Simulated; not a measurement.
# What PBE and CCSD(T) cost for C3H9AlClN

C3H9AlClN (SMILES CC(C)[NH][AlH][Cl]) has 15 atoms, and is taken here as neutral and with spin multiplicity 1. A run at the CCSD(T)/def2-TZVPP level (334 basis functions) needed 11 s, on one NVIDIA H100 GPU and 2 threads of an AMD EPYC 7R13 (Zen 3). Every run below took under a minute.

Neighbour distances include: Al–Cl 2.10 Å, Al–N 1.76 Å, C–N 1.45 Å, C–C 1.52 Å. Single points, computed with an electronic-structure code. Each run used one NVIDIA H100 GPU and 2 threads of an AMD EPYC 7R13 (Zen 3).

| Method | Basis | Energy (hartree) | Correlation energy (hartree) | HOMO–LUMO gap (eV) | Dipole (D) | Wall time | Notes |
| --- | --- | --- | --- | --- | --- | --- | --- |
| PBE-D4 | def2-TZVPP (334 functions) | −876.75783 | – | 4.56 | 2.31 | 23 s | also forces |
| r²SCAN-D4 | def2-TZVPP (334 functions) | −877.15489 | – | 5.13 | 2.32 | 8.0 s | also forces |
| B3LYP-D4 | def2-TZVPP (334 functions) | −877.38070 | – | 6.17 | 2.27 | 9.5 s | also forces |
| PBE0-D4 | def2-TZVPP (334 functions) | −876.84559 | – | 6.60 | – | 6.5 s |  |
| ωB97X-V | def2-TZVPP (334 functions) | −877.15859 | – | 10.89 | – | 7.0 s |  |
| B2PLYP | def2-TZVPP (334 functions) | −876.91049 | – | – | – | 8.0 s | 14 frozen orbitals |
| MP2 | def2-QZVPP (638 functions) | −876.01878 | −1.07863 | – | – | 8.0 s | 14 frozen orbitals |
| CCSD(T) | def2-TZVPP (334 functions) | −876.02243 | −1.11060 | – | – | 11 s | 14 frozen orbitals |

No ratio to PBE-D4/def2-TZVPP is drawn for the higher levels, because of different settings or a GPU on a shared host.

The CCSD(T)/def2-TZVPP run was launched with `dft run in.yaml --threads 2 --pin off --events-out ev --progress --plain --max-ram 32768MiB --backend cuda --devices 0, --max-vram 18GiB`.

Times are wall-clock times, each measured once on a shared host, where other jobs can slow it. Other jobs may have used the GPU too. The times of the program are those of a development build of December 2026. Unless noted, its times include a search for a lower state from other starts. Results belong to these settings; their convergence is not shown here.
